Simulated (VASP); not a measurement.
# What PBEsol and r²SCAN cost for Cs2BrCl6F

The system is a crystal of composition Cs2BrCl6F. A run at the r²SCAN level (10 atoms, 3×3×3 k mesh) took 6.6 min in VASP, with 1 MPI rank on an Intel Xeon Platinum 8375C (Ice Lake). Every run below took under ten minutes.

Cell: 10 atoms, space group Fm-3m, edges of 7.391 Å, angles of 60°, 28.55 Å³ per atom. Single points with forces and stress, run with VASP 6.6.1. Settings: a 3×3×3 k mesh; no spin polarisation.

| Method | Basis | Gap (eV) | Pressure (GPa) | Largest force (eV/Å) | Wall time | Hardware | Notes |
| --- | --- | --- | --- | --- | --- | --- | --- |
| PBEsol-D3(BJ) | PAW (Br, Cl, Cs_sv, F), 600 eV | 1.50 | −2.8 | 0.094 | 2.3 min | 1 MPI rank, Intel Xeon (Emerald Rapids) |  |
| r²SCAN | PAW (Br, Cl, Cs_sv, F), 660 eV | 1.58 | −1.1 | 0.024 | 6.6 min | 1 MPI rank, Intel Xeon Platinum 8375C (Ice Lake) | also fields on a grid |

No cost ratio is given, since the runs differ in hardware and settings. The time of r²SCAN includes a first step with PBE, which took 2.0 min.

Each step of the r²SCAN run was launched with `mpirun -np 1 vasp_std > vasp.out`.

Each time is the wall time of a single run on a shared host, where other jobs can slow it. Gaps are read on the k mesh, which can miss the band edges. The results hold for the settings shown, and need not be converged.
